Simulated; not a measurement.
# Timings for MgSiH5Cl: PBE, CCSD(T) and more

MgSiH5Cl has 8 atoms, and is taken here as neutral and with spin multiplicity 1. A run at the CCSD(T)/def2-TZVPP level (186 basis functions) took 46 s, on 2 threads of an Intel Xeon Platinum 8559C (Emerald Rapids). Every run below took under a minute.

Neighbour distances: Mg–Cl 2.20 Å, Mg–Si 2.56 Å, Si–H 1.49 Å, H–H 0.75 Å. No bond of normal length joins MgSiH3Cl and H2, which come within 2.49 Å. Single points, run with an electronic-structure code. Hardware for each run: 2 threads of an Intel Xeon Platinum 8559C (Emerald Rapids).

| Method | Basis | Energy (hartree) | Correlation energy (hartree) | HOMO–LUMO gap (eV) | Wall time | Notes |
| --- | --- | --- | --- | --- | --- | --- |
| BLYP-D4 | def2-TZVPP (186 functions) | −952.83735 | – | – | 1.4 s |  |
| PBE-D4 | def2-TZVPP (186 functions) | −952.36666 | – | – | 1.4 s |  |
| B97M-V | def2-TZVPP (186 functions) | −952.60234 | – | – | 7.0 s |  |
| r²SCAN-D4 | def2-TZVPP (186 functions) | −952.75359 | – | – | 2.6 s |  |
| HF | STO-3G (32 functions) | −940.26505 | – | – | 0.15 s |  |
| B3LYP-D4 | def2-TZVPP (186 functions) | −952.91541 | – | – | 1.9 s |  |
| PBE0-D4 | def2-TZVPP (186 functions) | −952.45729 | – | 6.34 | 1.9 s |  |
| ωB97M-V | def2-TZVPP (186 functions) | −952.76147 | – | – | 5.5 s |  |
| B2PLYP | def2-TZVPP (186 functions) | −952.51568 | – | – | 3.7 s | 11 frozen orbitals |
| MP2 | def2-QZVPP (353 functions) | −951.66982 | −0.61964 | – | 13 s | 11 frozen orbitals |
| RPA@PBE | def2-TZVPP (186 functions) | −951.94429 | −0.96198 | – | 3.9 s | 11 frozen orbitals |
| CCSD(T) | def2-TZVPP (186 functions) | −951.63983 | −0.62103 | – | 46 s | 11 frozen orbitals |

On like hardware and at like settings, B2PLYP/def2-TZVPP took about 2.7 times as long as PBE-D4/def2-TZVPP, RPA@PBE/def2-TZVPP about 2.9 times and CCSD(T)/def2-TZVPP about 34 times. No ratio to PBE-D4/def2-TZVPP is drawn for MP2/def2-QZVPP, since the runs differ in settings.

The CCSD(T)/def2-TZVPP run was launched with `dft run in.yaml --threads 2 --pin off --events-out ev --progress --plain --max-ram 4352MiB`.

Each time is the wall time of a single run on a host shared with other jobs, which makes it rough. The program was a development build of December 2026, and later builds may differ in speed. Unless noted, its times include a search for a lower state from other starts. Results belong to these settings; their convergence is not shown here.
